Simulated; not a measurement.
# Zn2TeO: results and run times by method

The system is a crystal of composition Zn2TeO. A run at the HSE06 level (4 atoms, 4×4×4 k mesh) took 31 s, on 4 threads of an Arm Neoverse N1. Every run below took under a minute.

Cell: 4 atoms, space group R-3m, edges of 6.282 Å, angles of 32.7°, 16.08 Å³ per atom. Single points, computed with an electronic-structure code. Settings: no spin polarisation.
- PBE (plane waves to 420 eV with PAW; 6×6×6 mesh; also bands on a path and Wannier functions): 5.7 s on 4 threads of an Arm Neoverse V1; no gap
- r²SCAN (plane waves to 500 eV with PAW; 6×6×6 mesh; also bands on a path and Wannier functions): 7.0 s on 4 threads of an Arm Neoverse V1; no gap
- HSE06 (plane waves to 420 eV with PAW; 4×4×4 mesh; also forces and stress): 31 s on 4 threads of an Arm Neoverse N1; no gap, pressure 0.7 GPa, largest force 0.119 eV/Å

No ratio to PBE is drawn for r²SCAN or HSE06, since the runs differ in hardware or settings.

The HSE06 run was launched with `dft run input.yaml --threads 4 --pin off --max-ram 3686MiB --backend cpu --events-out ev --progress --plain --runs-dir out`.

Times are wall-clock times, each measured once on a host shared with other jobs, which makes it rough. The times of the program are those of a development build of December 2026. The 4×4×4 mesh is coarse, and a denser one would cost more. The results hold for the settings shown, and need not be converged.
